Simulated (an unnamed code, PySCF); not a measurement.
# Timings for C5H6OS: KT3 and more

C5H6OS (SMILES COc1cccs1) has 13 atoms, and is taken here as neutral and with spin multiplicity 1.

Neighbour distances: C–S 1.71 to 1.73 Å, C–O 1.34 to 1.41 Å, C–C 1.36 to 1.42 Å, C–H 1.08 to 1.10 Å. NMR calculations, computed with PySCF 2.14.0 (with in-house routines). Settings: pcSseg-2 (343 functions); density fitting. Each one ran with 1 thread of an Arm Neoverse V1.

| Method | Mean C shielding (ppm) | Mean H shielding (ppm) | HOMO–LUMO gap (eV) | Wall time | Notes |
| --- | --- | --- | --- | --- | --- |
| KT3 | 71.5 | 26.39 | 4.19 | 81 s |  |
| B97-2 | 66.6 | 26.37 | 5.76 | 53 s |  |
| PBE0 | 65.1 | 26.23 | 6.05 | 59 s | also field gradients |
| ωB97X-D | 63.6 | 26.36 | 9.54 | 72 s |  |

On like hardware and at like settings, ωB97X-D took about 0.88 times as long as KT3. A ratio under one can come from fewer iterations or a quieter host. No ratio to KT3 is drawn for PBE0, since the runs differ in settings.

Another geometry was used too. Neighbour distances: C–S 1.73 Å, C–O 1.34 to 1.40 Å, C–C 1.36 to 1.43 Å, C–H 1.09 to 1.10 Å. Single points, run with the unnamed code. Each one ran with 4 threads of an Arm Neoverse V1.

| Method | Basis | Energy (hartree) | Correlation energy (hartree) | Notes |
| --- | --- | --- | --- | --- |
| MP2 | def2-TZVPP (312 functions) | −666.51637 | −1.21525 | 11 frozen orbitals |
| CCSD(T) | def2-SVP (132 functions) | −665.92159 | −1.06610 | 11 frozen orbitals |

Another geometry was used too. Neighbour distances: C–S 1.73 to 1.74 Å, C–O 1.35 to 1.41 Å, C–C 1.35 to 1.42 Å, C–H 1.07 to 1.09 Å. Single point, run with the unnamed code. Settings: def2-SVP (132 functions); no search from other starts. r²SCAN-D4 result: energy −667.02460 hartree.

The MP2/def2-TZVPP run was launched with `dft run input.yaml --threads 4 --pin off --max-ram 7830MiB --events-out events.jsonl --progress --plain --runs-dir runs`.

Each time is the wall time of a single run on a host shared with other jobs, which makes it rough. The unnamed code was a development build of December 2026. Results belong to these settings; their convergence is not shown here.
